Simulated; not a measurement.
# C4H5ClN2: results and run times by method

C4H5ClN2 (SMILES Cn1nccc1Cl) has 12 atoms, and is taken here as neutral and with spin multiplicity 1. A run at the CCSD(T)/def2-SVP level (127 basis functions) finished in 24 s, on 2 threads of an Intel Xeon at 2.7 GHz. Every run below took under a minute.

Neighbour distances include: C–Cl 1.72 Å, N–N 1.35 Å, C–N 1.33 to 1.45 Å, C–C 1.38 to 1.41 Å. Single points, computed with an electronic-structure code. Each one ran with 2 threads of an Intel Xeon at 2.7 GHz.
- MP2 (def2-TZVPP, 298 functions; 11 frozen orbitals): 15 s; energy −724.09278 hartree, correlation energy −1.24466 hartree
- CCSD(T) (def2-SVP, 127 functions; 11 frozen orbitals): 24 s; energy −723.47522 hartree, correlation energy −1.07997 hartree

No ratio is drawn from the two times, since the runs differ in settings.

Another geometry was used too. Neighbour distances include: C–Cl 1.71 Å, N–N 1.33 Å, C–N 1.32 to 1.43 Å, C–C 1.38 to 1.40 Å. Single point, run with an electronic-structure code. Settings: def2-SVP (127 functions); no search from other starts. r²SCAN-D4 took 2.4 s on 2 threads of an Intel Xeon at 2.7 GHz. Result: energy −724.59538 hartree.

The CCSD(T)/def2-SVP run was launched with `dft run input.yaml --threads 2 --pin off --max-ram 4350MiB --events-out events.jsonl --progress --plain --runs-dir runs`.

Times are wall-clock times, each measured once on a shared host, where other jobs can slow it. The times of the program are those of a development build of December 2026. Unless noted, its times include a search for a lower state from other starts. The results hold for the settings shown, and need not be converged.
